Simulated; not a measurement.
# The cost of calculations on MgBSi63

The system is a supercell of composition MgBSi63 with a charge of −1 per cell. A run at the HSE06 level (65 atoms, 1×1×1 shifted k mesh) took 12 s, on one NVIDIA GB200 GPU and 8 threads of an Arm Neoverse V2. Every run below took under a minute.

Cell: 65 atoms, edges of 10.866 Å, angles of 90°, 19.74 Å³ per atom. Single points with forces, populations and analysis of states, computed with an electronic-structure code. Settings: a 1×1×1 shifted k mesh; no spin polarisation; symmetry off. Each one ran with one NVIDIA GB200 GPU and 8 threads of an Arm Neoverse V2.

| Method | Basis | Gap (eV) | Largest force (eV/Å) | Wall time |
| --- | --- | --- | --- | --- |
| r²SCAN | PAW, 500 eV | 0.07 | 0.124 | 3.3 s |
| HSE06 | PAW, 420 eV | – | 0.102 | 12 s |

No ratio is drawn from the two times, since the runs differ in settings. At one k point in this cell, the results of HSE06 may be off.

The HSE06 run was launched with `dft run in.yaml --threads 8 --pin off --max-ram 118750MiB --runs-dir r --events-out ev --progress --plain --backend cuda --devices 0, --max-vram 170GiB`.

Each time is the wall time of a single run on a shared host, where other jobs can slow it. Other jobs may have used the GPU too. The program was a development build of December 2026, and later builds may differ in speed. Gaps lie between the cell's highest filled and lowest empty level on the k mesh. Results belong to these settings; their convergence is not shown here.
